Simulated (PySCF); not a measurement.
C4H9O at 2 levels of theory: results, times and hardware

C4H9O (SMILES CC[CH]CO) has 14 atoms, and is taken here as neutral and with spin multiplicity 2. A run at the PBE0-D3(BJ)/ma-def2-TZVP level (229 basis functions) took 33 s in PySCF, on 1 thread of an Arm Neoverse N1. Every run below took under a minute.

Neighbour distances: C–O 1.41 Å, C–C 1.48 to 1.54 Å, O–H 0.96 Å, C–H 1.08 to 1.11 Å. Single point, computed with PySCF 2.14.0 (with in-house routines). Settings: def2-TZVP (209 functions); unrestricted; density fitting. M06-2X took 43 s on 1 thread of an Arm Neoverse V1. Result: energy −232.97193 hartree, dipole 1.96 D.

Another geometry was used too. Neighbour distances: C–O 1.46 Å, C–C 1.48 to 1.53 Å, O–H 0.97 Å, C–H 1.10 to 1.13 Å. Single point, run with PySCF 2.14.0 (with in-house routines). Settings: ma-def2-TZVP (229 functions); unrestricted; density fitting. PBE0-D3(BJ) took 33 s on 1 thread of an Arm Neoverse N1. Result: energy −232.80921 hartree, dipole 2.23 D.

Times are wall-clock times, each measured once on a shared host, where other jobs can slow it. The results hold for the settings shown, and need not be converged.
